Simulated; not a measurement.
# How long does r²SCAN take for C5H8Ge?

C5H8Ge (SMILES C#CC1[CH2][GeH2][CH2]1) has 14 atoms, and is taken here as neutral and with spin multiplicity 1. A run at the r²SCAN-D4/def2-SVP level (142 basis functions) finished in 2.3 s, on 4 threads of an Arm Neoverse V1. Every run below took under ten seconds.

Neighbour distances: Ge–C 1.99 Å, C–C 1.20 to 1.55 Å, Ge–H 1.51 Å, C–H 1.05 to 1.09 Å. Single points, computed with an electronic-structure code. Each one ran with 4 threads of an Arm Neoverse V1.
- r²SCAN-D4 (def2-SVP, 142 functions; no search from other starts): 2.3 s; energy −2271.71260 hartree
- HF (STO-3G, 51 functions): 0.24 s; energy −2243.36082 hartree

No ratio is drawn from the two times, since the runs differ in settings.

The r²SCAN-D4/def2-SVP run was launched with `dft run input.yaml --threads 4 --pin off --max-ram 7830MiB --events-out events.jsonl --progress --plain --runs-dir runs`.

Each time is the wall time of a single run on a shared host, where other jobs can slow it. The times of the program are those of a development build of December 2026. Unless noted, its times include a search for a lower state from other starts. Results belong to these settings; their convergence is not shown here.
